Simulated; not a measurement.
# How long does full CI take for BeGe?

BeGe has 2 atoms, and is taken here with a charge of +1 and with spin multiplicity 2. A run at the full CI/cc-pVDZ level (41 basis functions) needed 4.9 s, on 1 thread of an Intel Xeon Platinum 8581C (Emerald Rapids).

Neighbour distances: Be–Ge 2.17 Å. Single points, computed with an electronic-structure code. Hardware for each run: 1 thread of an Intel Xeon Platinum 8581C (Emerald Rapids).

| Method | Basis | Energy (hartree) | Correlation energy (hartree) | Wall time | Notes |
| --- | --- | --- | --- | --- | --- |
| BLYP | cc-pVDZ (41 functions) | −2091.39343 | – | 1.9 s | unrestricted |
| PBE | cc-pVDZ (41 functions) | −2090.98269 | – | 2.0 s | unrestricted |
| B97M-V | cc-pVDZ (41 functions) | −2090.95577 | – | 7.0 s | unrestricted |
| r²SCAN | cc-pVDZ (41 functions) | −2091.29964 | – | 9.0 s | unrestricted |
| HF | cc-pVDZ (41 functions) | −2089.63018 | – | 1.8 s | unrestricted |
| B3LYP | cc-pVDZ (41 functions) | −2091.38169 | – | 2.2 s | unrestricted |
| PBE0 | cc-pVDZ (41 functions) | −2091.03824 | – | 2.2 s | unrestricted |
| ωB97M-V | cc-pVDZ (41 functions) | −2091.21205 | – | 5.5 s | unrestricted |
| B2PLYP | cc-pVDZ (41 functions) | −2090.89693 | – | 3.4 s | 15 frozen orbitals; unrestricted |
| MP2 | cc-pVDZ (41 functions) | −2089.71577 | −0.08558 | 1.8 s | no frozen orbitals; unrestricted |
| RPA@PBE | cc-pVDZ (41 functions) | −2089.77972 | −0.17140 | 3.3 s | 15 frozen orbitals; unrestricted |
| CCSD(T) | cc-pVDZ (41 functions) | −2089.72628 | −0.09855 | 7.0 s | 15 frozen orbitals; unrestricted |
| CCSDT | 6-31G (38 functions) | −2089.53586 | −0.21875 | 14 s | 9 frozen orbitals; restricted open-shell |
| CCSDT(Q) | cc-pVDZ (41 functions) | −2089.72807 | −0.10370 | 5.5 s | 15 frozen orbitals; restricted open-shell |
| full CI | cc-pVDZ (41 functions) | −2089.72810 | – | 4.9 s | 15 frozen orbitals; restricted open-shell |

No ratio to PBE/cc-pVDZ is drawn for the higher levels, because of different settings or searches for a lower state. Some correlated runs don't start from the lowest Hartree–Fock determinant. ⟨S²⟩ of the unrestricted determinant reaches 1.20, against 0.75 for a pure spin state. The T1 diagnostic reaches 0.094, so coupled cluster is less dependable here than usual.

The full CI/cc-pVDZ run was launched with `dft run in.yaml --threads 1 --pin off --events-out ev --progress --plain --max-ram 2393MiB`.

Times are wall-clock times, each measured once on a host shared with other jobs, which makes it rough. The program was a development build of December 2026, and later builds may differ in speed. Unless noted, its times include a search for a lower state from other starts. Results belong to these settings; their convergence is not shown here.
